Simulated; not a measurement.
# CH12O2Si4: results and run times by method

CH12O2Si4 has 19 atoms, and is taken here as neutral and with spin multiplicity 1. A geometry optimisation at the B3LYP-D4/6-31G level (103 basis functions) needed 3.5 min, on 2 threads of an Arm Neoverse V2. Every run below took under five minutes.

Neighbour distances at the start include: Si–Si 2.22 Å, Si–O 1.68 Å, C–O 1.42 Å, Si–H 1.46 Å. Geometry optimisation, computed with an electronic-structure code. Settings: 6-31G (103 functions). B3LYP-D4 took 3.5 min on 2 threads of an Arm Neoverse V2. Result: energy −1353.67777 hartree, dipole 1.29 D.

Neighbour distances at the start include: Si–Si 2.22 Å, Si–O 1.68 Å, C–O 1.42 Å, Si–H 1.46 Å. Geometry optimisation, run with an electronic-structure code. Settings: STO-3G (63 functions). revPBE-D4 took 4.1 min on 1 thread of an Arm Neoverse V1. Result: energy −1337.58429 hartree, dipole 0.88 D.

The B3LYP-D4/6-31G run was launched with `dft run input.yaml --threads 2 --pin off --max-ram 3072MiB --backend cpu --events-out ev --progress --plain --runs-dir out`.

Each time is the wall time of a single run on a host shared with other jobs, which makes it rough. The times of the program are those of a development build of December 2026. Unless noted, its times include a search for a lower state from other starts. The results hold for the settings shown, and need not be converged.
